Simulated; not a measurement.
# CH9NSi3: results and run times by method

CH9NSi3 (SMILES C[Si]N([SiH3])[SiH3]) has 14 atoms, and is taken here as neutral and with spin multiplicity 1. A run at the CCSD(T)/def2-TZVPP level (314 basis functions) finished in 6.9 min, on 4 threads of an Intel Xeon Platinum 8488C (Sapphire Rapids).

Neighbour distances: Si–N 1.75 Å, Si–C 1.90 Å, Si–H 1.48 to 1.49 Å, C–H 1.09 to 1.10 Å. Single points, computed with an electronic-structure code. Each one ran with 4 threads of an Intel Xeon Platinum 8488C (Sapphire Rapids).

| Method | Basis | Energy (hartree) | Correlation energy (hartree) | HOMO–LUMO gap (eV) | Dipole (D) | Wall time | Notes |
| --- | --- | --- | --- | --- | --- | --- | --- |
| LDA | def2-TZVPP (314 functions) | −962.48585 | – | 2.54 | – | 1.5 s |  |
| revPBE-D4 | def2-TZVPP (314 functions) | −966.66233 | – | 2.62 | – | 2.2 s |  |
| B97M-V | def2-TZVPP (314 functions) | −966.61499 | – | 3.01 | – | 7.5 s |  |
| r²SCAN-D4 | def2-TZVPP (314 functions) | −966.70529 | – | 2.88 | 1.19 | 4.3 s | also forces |
| HSE06-D4 | def2-TZVPP (314 functions) | −966.34001 | – | 3.68 | – | 3.9 s |  |
| PBE0-D4 | def2-TZVPP (314 functions) | −966.36646 | – | 4.46 | – | 3.4 s |  |
| r²SCANh-D4 | def2-TZVPP (314 functions) | −966.69711 | – | 3.58 | – | 4.8 s |  |
| PBE-QIDH | def2-TZVPP (314 functions) | −966.08913 | – | – | – | 8.0 s | 17 frozen orbitals |
| MP2 | def2-QZVPP (594 functions) | −965.29113 | −0.79896 | – | – | 37 s | 17 frozen orbitals |
| RPA@PBE | def2-TZVPP (314 functions) | −965.73399 | −1.34665 | – | – | 9.0 s | 17 frozen orbitals |
| CCSD(T) | def2-TZVPP (314 functions) | −965.30859 | −0.84861 | – | – | 6.9 min | 17 frozen orbitals |

On like hardware and at like settings, PBE-QIDH/def2-TZVPP took about 5.3 times as long as LDA/def2-TZVPP, RPA@PBE/def2-TZVPP about 6.0 times and CCSD(T)/def2-TZVPP about 280 times. No ratio to LDA/def2-TZVPP is drawn for r²SCAN-D4/def2-TZVPP or MP2/def2-QZVPP, since the runs differ in settings.

The CCSD(T)/def2-TZVPP run was launched with `dft run in.yaml --threads 4 --pin off --events-out ev --progress --plain --max-ram 10444MiB`.

Each time is the wall time of a single run on a shared host, where other jobs can slow it. The program was a development build of December 2026, and later builds may differ in speed. Unless noted, its times include a search for a lower state from other starts. The results hold for the settings shown, and need not be converged.
